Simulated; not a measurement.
# What BLYP and CCSD(T) cost for CH8B2Si

CH8B2Si has 12 atoms, and is taken here as neutral and with spin multiplicity 1. A run at the CCSD(T)/def2-TZVPP level (247 basis functions) finished in 5.4 min, on 2 threads of an Intel Xeon at 2.7 GHz.

Neighbour distances include: B–Si 2.12 to 2.43 Å, B–C 1.52 Å, B–B 1.54 Å, Si–H 1.49 Å. Single points, computed with an electronic-structure code. Each run used 2 threads of an Intel Xeon at 2.7 GHz.

| Method | Basis | Energy (hartree) | Correlation energy (hartree) | HOMO–LUMO gap (eV) | Dipole (D) | Wall time | Notes |
| --- | --- | --- | --- | --- | --- | --- | --- |
| BLYP-D4 | def2-TZVPP (247 functions) | −382.04554 | – | 3.72 | – | 4.3 s |  |
| revPBE-D4 | def2-TZVPP (247 functions) | −382.03514 | – | 3.77 | – | 4.2 s |  |
| B97M-V | def2-TZVPP (247 functions) | −382.05235 | – | 4.31 | – | 11 s |  |
| r²SCAN-D4 | def2-TZVPP (247 functions) | −382.00781 | – | 4.22 | 2.93 | 7.0 s | also forces |
| HSE06-D4 | def2-TZVPP (247 functions) | −381.83703 | – | 4.93 | – | 5.5 s |  |
| LC-ωPBE | def2-TZVPP (247 functions) | −381.93325 | – | 10.52 | – | 5.5 s |  |
| PBE0-D4 | def2-TZVPP (247 functions) | −381.85128 | – | 5.71 | – | 4.0 s |  |
| B2PLYP | def2-TZVPP (247 functions) | −381.86924 | – | – | – | 8.5 s | 8 frozen orbitals |
| MP2 | def2-QZVPP (481 functions) | −381.37175 | −0.55904 | – | – | 44 s | 8 frozen orbitals |
| RPA@PBE | def2-TZVPP (247 functions) | −381.73383 | −0.98071 | – | – | 7.5 s | 8 frozen orbitals |
| CCSD(T) | def2-TZVPP (247 functions) | −381.40773 | −0.60839 | – | – | 5.4 min | 8 frozen orbitals |

With matching settings and hardware, B2PLYP/def2-TZVPP took about 2.0 times as long as BLYP-D4/def2-TZVPP, RPA@PBE/def2-TZVPP about 1.7 times and CCSD(T)/def2-TZVPP about 74 times. No ratio to BLYP-D4/def2-TZVPP is drawn for r²SCAN-D4/def2-TZVPP or MP2/def2-QZVPP, since the runs differ in settings.

The CCSD(T)/def2-TZVPP run was launched with `dft run in.yaml --threads 2 --pin off --events-out ev --progress --plain --max-ram 4352MiB`.

Times are wall-clock times, each measured once on a shared host, where other jobs can slow it. The times of the program are those of a development build of December 2026. Unless noted, its times include a search for a lower state from other starts. Results belong to these settings; their convergence is not shown here.
